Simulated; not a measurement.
# How long does CCSD(T) take for C6H4FNO?

C6H4FNO (SMILES O=Cc1cc(F)ccn1) has 13 atoms, and is taken here as neutral and with spin multiplicity 1. A run at the CCSD(T)/def2-SVP level (146 basis functions) finished in 2.0 min, on 2 threads of an Intel Xeon at 2.5 GHz (Skylake/Cascade Lake). Every run below took under five minutes.

Neighbour distances include: C–F 1.33 Å, C–O 1.21 Å, C–N 1.33 to 1.34 Å, C–C 1.39 to 1.49 Å. Single points, computed with an electronic-structure code. Each one ran with 2 threads of an Intel Xeon at 2.5 GHz (Skylake/Cascade Lake).
- MP2 (def2-TZVPP, 335 functions; 9 frozen orbitals): 49 s; energy −460.04505 hartree, correlation energy −1.59380 hartree
- CCSD(T) (def2-SVP, 146 functions; 9 frozen orbitals): 2.0 min; energy −459.28904 hartree, correlation energy −1.36964 hartree

No ratio is drawn from the two times, since the runs differ in settings.

Another geometry was used too. Neighbour distances include: C–F 1.34 Å, C–O 1.20 Å, C–N 1.32 to 1.33 Å, C–C 1.38 to 1.48 Å. Single point, run with an electronic-structure code. Settings: def2-SVP (146 functions); no search from other starts. r²SCAN-D4 took 5.1 s on 2 threads of an Intel Xeon at 2.5 GHz (Skylake/Cascade Lake). Result: energy −460.26417 hartree, HOMO–LUMO gap 3.22 eV.

The CCSD(T)/def2-SVP run was launched with `dft run input.yaml --threads 2 --pin off --max-ram 5220MiB --events-out events.jsonl --progress --plain --runs-dir runs`.

Each time is the wall time of a single run on a host shared with other jobs, which makes it rough. The program was a development build of December 2026, and later builds may differ in speed. Unless noted, its times include a search for a lower state from other starts. The results hold for the settings shown, and need not be converged.
